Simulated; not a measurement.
# CH8Si2Te: results and run times by method

CH8Si2Te (SMILES [SiH3]C([SiH3])[TeH]) has 12 atoms, and is taken here as neutral and with spin multiplicity 1. A run at the CCSD(T)/def2-TZVPP level (277 basis functions) needed 5.2 min, on 4 threads of an Arm Neoverse V1.

Neighbour distances include: C–Te 2.15 Å, Si–C 1.87 to 1.88 Å, Te–H 1.66 Å, Si–H 1.48 to 1.49 Å. Single points, computed with an electronic-structure code. Settings: core potential. Each run used 4 threads of an Arm Neoverse V1.

| Method | Basis | Energy (hartree) | Correlation energy (hartree) | HOMO–LUMO gap (eV) | Dipole (D) | Wall time | Notes |
| --- | --- | --- | --- | --- | --- | --- | --- |
| PBE-D4 | def2-TZVPP (277 functions) | −889.57901 | – | 3.42 | 0.62 | 3.7 s | also forces |
| r²SCAN-D4 | def2-TZVPP (277 functions) | −889.97301 | – | 3.85 | 0.67 | 8.0 s | also forces |
| PBE0-D4 | def2-TZVPP (277 functions) | −889.66819 | – | 5.27 | – | 5.0 s |  |
| ωB97M-V | def2-TZVPP (277 functions) | −889.83569 | – | 9.19 | 0.62 | 18 s | also forces |
| ωB97X-V | def2-TZVPP (277 functions) | −889.83245 | – | 9.50 | – | 13 s |  |
| B2PLYP | def2-TZVPP (277 functions) | −889.48273 | – | – | – | 9.0 s | 15 frozen orbitals |
| MP2 | def2-QZVPP (519 functions) | −888.53619 | −1.09742 | – | – | 32 s | 15 frozen orbitals |
| CCSD(T) | def2-TZVPP (277 functions) | −888.38481 | −0.96820 | – | – | 5.2 min | 15 frozen orbitals |

With matching settings and hardware, r²SCAN-D4/def2-TZVPP took about 2.2 times as long as PBE-D4/def2-TZVPP, and ωB97M-V/def2-TZVPP about 4.9 times. No ratio to PBE-D4/def2-TZVPP is drawn for the other higher levels, since the runs differ in settings.

The CCSD(T)/def2-TZVPP run was launched with `dft run in.yaml --threads 4 --pin off --events-out ev --progress --plain --max-ram 10444MiB`.

Each time is the wall time of a single run on a host shared with other jobs, which makes it rough. The program was a development build of December 2026, and later builds may differ in speed. Unless noted, its times include a search for a lower state from other starts. The results hold for the settings shown, and need not be converged.
